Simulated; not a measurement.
# How long does PBE0 take for C2H5F3NTa?

C2H5F3NTa has 12 atoms, and is taken here with a charge of −1 and with spin multiplicity 2. A run at the PBE0-D4/def2-TZVPD level (319 basis functions) needed 58 s, on 4 threads of an Arm Neoverse V1. Every run below took under five minutes.

Neighbour distances include: Ta–F 1.90 Å, Ta–N 1.77 Å, C–N 1.43 Å, C–C 1.53 Å. Single points, computed with an electronic-structure code. Settings: def2-TZVPD (319 functions); unrestricted; no search from other starts; core potential. Each one ran with 4 threads of an Arm Neoverse V1.
- PBE-D4 (started from an earlier run): 26 s; energy −490.55697 hartree
- r²SCAN-D4 (started from an earlier run): 69 s; energy −490.79161 hartree
- PBE0-D4: 58 s; energy −490.50109 hartree

No ratio to PBE-D4 is drawn for r²SCAN-D4 or PBE0-D4, because of different settings or a start from an earlier run. The highest filled level lies above zero in at least one run, where the extra charge is then held only by the finite basis.

The PBE0-D4 run was launched with `dft run in.yaml --threads 4 --pin off --events-out ev --progress --plain --max-ram 8704MiB`.

Each time is the wall time of a single run on a shared host, where other jobs can slow it. The program was a development build of December 2026, and later builds may differ in speed. Results belong to these settings; their convergence is not shown here.
